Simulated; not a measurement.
# C2H8F2MoO4: results and run times by method

C2H8F2MoO4 has 17 atoms, and is taken here with a charge of −1 and with spin multiplicity 2. A run at the ωB97M-V/def2-SVP level (183 basis functions) took 27 s, on 4 threads of an AMD EPYC 7R13 (Zen 3).

Neighbour distances include: Mo–F 1.85 to 1.89 Å, Mo–O 1.82 to 1.92 Å, C–O 1.39 Å, O–H 0.96 Å. Single point with forces, computed with an electronic-structure code. Settings: def2-TZVP (336 functions); restricted open-shell; density fitting; core potential. B3LYP5 took 8.5 s on one NVIDIA H100 GPU and 4 threads of an AMD EPYC 7R13 (Zen 3). Result: energy −650.00527 hartree.

Another geometry was used too. Neighbour distances include: Mo–F 1.84 to 2.15 Å, Mo–O 1.53 to 1.84 Å, C–O 1.42 Å, Mo–H 1.98 Å. No bond of normal length joins CH3, CH4F2MoO4 and H, which come within 1.34 Å. The geometry need not be a minimum. Single point with forces, run with an electronic-structure code. Settings: def2-SVP (183 functions); unrestricted; core potential. ωB97M-V took 27 s on 4 threads of an AMD EPYC 7R13 (Zen 3). Result: energy −648.85050 hartree.

The ωB97M-V/def2-SVP run was launched with `dft run in.yaml --threads 4 --pin off --events-out ev --progress --plain --max-ram 66560MiB --backend cpu`.

Times are wall-clock times, each measured once on a host shared with other jobs, which makes it rough. Other jobs may have used the GPU too. The times of the program are those of a development build of December 2026. Unless noted, its times include a search for a lower state from other starts. The results hold for the settings shown, and need not be converged.
